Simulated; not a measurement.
# Timings for CH3FO2SW: MP2 and CCSD(T)

CH3FO2SW has 9 atoms, and is taken here as neutral and with spin multiplicity 3, which need not be its ground state. A run at the CCSD(T)/def2-SVP level (121 basis functions) took 74 s, on 2 threads of an Intel Xeon 6975P-C (Granite Rapids). Every run below took under five minutes.

Neighbour distances include: W–S 2.69 Å, W–F 1.90 Å, W–O 1.71 to 1.72 Å, C–S 1.78 Å. Single points, computed with an electronic-structure code. Settings: unrestricted; core potential. Each run used 2 threads of an Intel Xeon 6975P-C (Granite Rapids).

| Method | Basis | Energy (hartree) | Correlation energy (hartree) | Wall time | Notes |
| --- | --- | --- | --- | --- | --- |
| MP2 | def2-TZVPP (264 functions) | −754.46632 | −1.53432 | 44 s | 9 frozen orbitals |
| CCSD(T) | def2-SVP (121 functions) | −753.60411 | −1.20987 | 74 s | 9 frozen orbitals |

No cost ratio is given, since the runs differ in settings.

The CCSD(T)/def2-SVP run was launched with `dft run input.yaml --threads 2 --pin off --max-ram 5220MiB --events-out events.jsonl --progress --plain --runs-dir runs`.

Times are wall-clock times, each measured once on a host shared with other jobs, which makes it rough. The times of the program are those of a development build of December 2026. Unless noted, its times include a search for a lower state from other starts. The results hold for the settings shown, and need not be converged.
